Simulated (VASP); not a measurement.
# MoCl at 2 levels of theory: results, times and hardware

The system is a crystal of composition MoCl. A run at the r²SCAN level (4 atoms, 12×12×4 k mesh) took 5.0 min in VASP, with 1 MPI rank on an Intel Xeon. Every run below took under ten minutes.

Cell: 4 atoms, space group P4/nmm, edges of 2.953, 2.953 and 9.129 Å, angles of 90°, 19.90 Å³ per atom. Single points with forces and stress, computed with VASP 6.6.1. Settings: a 12×12×4 k mesh; no spin polarisation.
- PBE (plane waves to 500 eV with PAW (Cl, Mo_sv); also fields on a grid): 2.6 min with 1 MPI rank on an AMD EPYC (Zen 5); no gap, pressure 0.1 GPa, largest force 0.022 eV/Å
- r²SCAN (plane waves to 550 eV with PAW (Cl, Mo_sv)): 5.0 min with 1 MPI rank on an Intel Xeon; no gap, pressure −0.9 GPa, largest force 0.116 eV/Å

No ratio is drawn from the two times, since the runs differ in hardware and settings. The time of r²SCAN includes a first step with PBE, which took 95 s.

Each step of the r²SCAN run was launched with `mpirun -np 1 vasp_std > vasp.out`.

Each time is the wall time of a single run on a shared host, where other jobs can slow it. Results belong to these settings; their convergence is not shown here.
